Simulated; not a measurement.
# Timings for C2H8O3Si: r²SCAN, B3LYP and more

C2H8O3Si (SMILES CO[SiH](O)OC) has 14 atoms, and is taken here as neutral and with spin multiplicity 1. A geometry optimisation at the B3LYP/6-31G level (74 basis functions) finished in 2.7 min, on 1 thread of an Intel Xeon Platinum 8488C (Sapphire Rapids). Every run below took under five minutes.

Neighbour distances include: Si–O 1.62 to 1.63 Å, C–O 1.40 Å, Si–H 1.45 Å, O–H 0.95 Å. Single points, run with an electronic-structure code. Each run used 2 threads of an Arm Neoverse V2.
- r²SCAN-D4 (def2-SVP, 128 functions; no search from other starts): 1.9 s; energy −595.78233 hartree
- HF (STO-3G, 42 functions): 0.18 s; energy −586.64833 hartree

No ratio is drawn from the two times, since the runs differ in settings.

Neighbour distances at the start include: Si–O 1.68 Å, C–O 1.42 Å, Si–H 1.46 Å, O–H 1.01 Å. Geometry optimisation, computed with an electronic-structure code. Settings: 6-31G (74 functions). B3LYP took 2.7 min on 1 thread of an Intel Xeon Platinum 8488C (Sapphire Rapids). Result: energy −596.14003 hartree, dipole 2.32 D.

The B3LYP/6-31G run was launched with `dft run input.yaml --threads 1 --pin off --max-ram 2048MiB --backend cpu --events-out ev --progress --plain --runs-dir out`.

Times are wall-clock times, each measured once on a shared host, where other jobs can slow it. The program was a development build of December 2026, and later builds may differ in speed. Unless noted, its times include a search for a lower state from other starts. Results belong to these settings; their convergence is not shown here.
